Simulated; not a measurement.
# In13P13H30: results and run times by method

In13P13H30 has 56 atoms, and is taken here with a charge of −1 and with spin multiplicity 2. A run at the PBE0-D4/def2-TZVP level (1311 basis functions) finished in 31 s, on one NVIDIA H100 GPU and 11 threads of an AMD EPYC 7R13 (Zen 3). Every run below took under a minute.

Neighbour distances: In–P 2.52 to 2.65 Å, In–H 1.74 Å, P–H 1.43 to 1.44 Å. Single points, run with an electronic-structure code. Settings: def2-TZVP (1311 functions); unrestricted; no search from other starts; density fitting; core potential. Hardware for each run: one NVIDIA H100 GPU and 11 threads of an AMD EPYC 7R13 (Zen 3).
- PBE-D4 (started from an earlier run): 21 s; energy −6926.24816 hartree
- PBE0-D4: 31 s; energy −6926.65004 hartree

No cost ratio is given, since the runs differ in settings.

The PBE0-D4 run was launched with `dft run in.yaml --threads 11 --pin off --events-out ev --progress --plain --max-ram 174080MiB --backend cuda --devices 0, --max-vram 75GiB`.

Times are wall-clock times, each measured once on a shared host, where other jobs can slow it. The times of the program are those of a development build of December 2026. The results hold for the settings shown, and need not be converged.
